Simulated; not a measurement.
# Ge3Te7 at 5 levels of theory: results, times and hardware

Ge3Te7 has 10 atoms, and is taken here as neutral and with spin multiplicity 1. A run at the MP2/def2-SVP level (278 basis functions) took 70 s, on 4 threads of an Intel Xeon at 2.5 GHz, building on an earlier run.

Neighbour distances: Te–Te 2.77 Å, Ge–Te 2.40 to 2.63 Å. Single points, run with an electronic-structure code. Settings: no search from other starts.
- PBE-D4 (def2-SVP, 278 functions; core potential; started from an earlier run): 13 s on 4 threads of an Intel Xeon at 2.5 GHz; energy −8105.78051 hartree, HOMO–LUMO gap 1.34 eV
- r²SCAN-D4 (def2-SVP, 278 functions; core potential; started from an earlier run): 22 s on 6 threads of an Intel Xeon at 2.5 GHz; energy −8107.44003 hartree, HOMO–LUMO gap 1.55 eV
- HF (STO-3G, 243 functions): 43 s on 4 threads of an Intel Xeon at 2.5 GHz; energy −51985.64483 hartree, HOMO–LUMO gap 8.27 eV
- PBE0-D4 (def2-SVP, 278 functions; core potential; started from an earlier run): 42 s on 4 threads of an Intel Xeon at 2.5 GHz; energy −8106.03832 hartree, HOMO–LUMO gap 2.81 eV
- MP2 (def2-SVP, 278 functions; 55 frozen orbitals; core potential; started from an earlier run): 70 s on 4 threads of an Intel Xeon at 2.5 GHz; energy −8096.04278 hartree, correlation energy −1.47672 hartree

No ratio to PBE-D4/def2-SVP is drawn for r²SCAN-D4/def2-SVP, PBE0-D4/def2-SVP or MP2/def2-SVP, because of different hardware or a start from an earlier run.

The MP2/def2-SVP run was launched with `dft run in.yaml --threads 4 --pin off --events-out ev --progress --plain --max-ram 9574MiB`.

Each time is the wall time of a single run on a host shared with other jobs, which makes it rough. The program was a development build of December 2026, and later builds may differ in speed. Results belong to these settings; their convergence is not shown here.
